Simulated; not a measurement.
# Si3H2OF at 2 levels of theory: results, times and hardware

Si3H2OF (SMILES F[SiH2]O[Si]#[Si]) has 7 atoms, and is taken here as neutral and with spin multiplicity 2. A run at the r²SCAN-D4/def2-SVP level (92 basis functions) took 2.8 s, on 2 threads of an Intel Xeon 6975P-C (Granite Rapids).

Neighbour distances: Si–Si 2.24 Å, Si–F 1.62 Å, Si–O 1.58 to 1.73 Å, Si–H 1.45 Å. Single points, computed with an electronic-structure code. Settings: unrestricted. Each one ran with 2 threads of an Intel Xeon 6975P-C (Granite Rapids).

| Method | Basis | Energy (hartree) | Wall time | Notes |
| --- | --- | --- | --- | --- |
| r²SCAN-D4 | def2-SVP (92 functions) | −1044.17540 | 2.8 s | no search from other starts |
| HF | STO-3G (39 functions) | −1029.75471 | 1.3 s |  |

No cost ratio is given, since the runs differ in settings. ⟨S²⟩ of the unrestricted determinant reaches 1.28, against 0.75 for a pure spin state.

The r²SCAN-D4/def2-SVP run was launched with `dft run input.yaml --threads 2 --pin off --max-ram 4350MiB --events-out events.jsonl --progress --plain --runs-dir runs`.

Each time is the wall time of a single run on a host shared with other jobs, which makes it rough. The times of the program are those of a development build of December 2026. Unless noted, its times include a search for a lower state from other starts. Results belong to these settings; their convergence is not shown here.
